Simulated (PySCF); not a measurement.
# How long does PBE0 take for C6H18Si2?

C6H18Si2 (SMILES CCC([SiH3])C([SiH3])CC) has 26 atoms, and is taken here as neutral and with spin multiplicity 1. An NMR calculation at the PBE0/cc-pVDZ level (210 basis functions) took 55 s in PySCF, on 1 thread of an Intel Xeon Platinum 8259CL (Cascade Lake). Every run below took under a minute.

Neighbour distances: Si–C 1.92 Å, C–C 1.53 to 1.58 Å, Si–H 1.45 Å, C–H 1.09 to 1.11 Å. NMR calculations, computed with PySCF 2.14.0 (with in-house routines). Settings: density fitting. Each one ran with 1 thread of an Intel Xeon Platinum 8259CL (Cascade Lake).

| Method | Basis | Mean C shielding (ppm) | Mean H shielding (ppm) | HOMO–LUMO gap (eV) | Wall time |
| --- | --- | --- | --- | --- | --- |
| PBE0 | cc-pVDZ (210 functions) | 170.3 | 29.59 | 8.91 | 55 s |
| mPW1PW91 | 6-31G* (156 functions) | 169.3 | 30.15 | 9.01 | 36 s |

No ratio is drawn from the two times, since the runs differ in settings.

Times are wall-clock times, each measured once on a host shared with other jobs, which makes it rough. The results hold for the settings shown, and need not be converged.
